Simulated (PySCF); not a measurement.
# Timings for C7H15OPSi: ωB97X-D and PBE0

C7H15OPSi (SMILES C=CCP(C[SiH3])CC(C)=O) has 25 atoms, and is taken here as neutral and with spin multiplicity 1. An NMR calculation at the PBE0/pcSseg-1 level (259 basis functions) finished in 78 s in PySCF, on 1 thread of an Arm Neoverse V2. Every run below took under five minutes.

Neighbour distances include: C–P 1.85 to 1.87 Å, Si–C 1.89 Å, C–O 1.21 Å, C–C 1.34 to 1.51 Å. NMR calculations, computed with PySCF 2.14.0 (with in-house routines). Settings: pcSseg-1 (259 functions); density fitting. Hardware for each run: 1 thread of an Arm Neoverse V2.
- PBE0 (continuum solvent, methanol): 78 s; mean C shielding 99.8 ppm, mean H shielding 28.09 ppm, HOMO–LUMO gap 6.08 eV
- ωB97X-D: 98 s; mean C shielding 100.7 ppm, mean H shielding 28.35 ppm, HOMO–LUMO gap 9.74 eV

No ratio is drawn from the two times, since the runs differ in settings.

Each time is the wall time of a single run on a host shared with other jobs, which makes it rough. The results hold for the settings shown, and need not be converged.
